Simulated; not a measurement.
# Timings for C2H5AlBrF: r²SCAN, CCSD(T) and more

C2H5AlBrF (SMILES [CH3][Al]([F])[CH2]Br) has 10 atoms, and is taken here as neutral and with spin multiplicity 1. A run at the CCSD(T)/def2-SVP level (117 basis functions) finished in 11 s, on 2 threads of an Intel Xeon 6975P-C (Granite Rapids).

Neighbour distances: C–Br 1.95 Å, Al–F 1.67 Å, Al–C 1.94 to 1.96 Å, C–H 1.10 Å. Single points, run with an electronic-structure code. Each run used 2 threads of an Intel Xeon 6975P-C (Granite Rapids).

| Method | Basis | Energy (hartree) | Correlation energy (hartree) | Wall time | Notes |
| --- | --- | --- | --- | --- | --- |
| MP2 | def2-TZVPP (253 functions) | −2993.54784 | −0.95432 | 5.4 s | 17 frozen orbitals |
| CCSD(T) | def2-SVP (117 functions) | −2992.79409 | −0.81886 | 11 s | 17 frozen orbitals |

No cost ratio is given, since the runs differ in settings.

Another geometry was used too. Neighbour distances: C–Br 1.97 Å, Al–F 1.65 Å, Al–C 1.98 to 2.02 Å, C–H 1.09 Å. Single point, computed with an electronic-structure code. Settings: def2-SVP (117 functions); no search from other starts. r²SCAN-D4 took 1.1 s on 2 threads of an Intel Xeon 6975P-C (Granite Rapids). Result: energy −2995.08067 hartree, HOMO–LUMO gap 5.09 eV.

The CCSD(T)/def2-SVP run was launched with `dft run input.yaml --threads 2 --pin off --max-ram 5220MiB --events-out events.jsonl --progress --plain --runs-dir runs`.

Each time is the wall time of a single run on a host shared with other jobs, which makes it rough. The times of the program are those of a development build of December 2026. Unless noted, its times include a search for a lower state from other starts. Results belong to these settings; their convergence is not shown here.
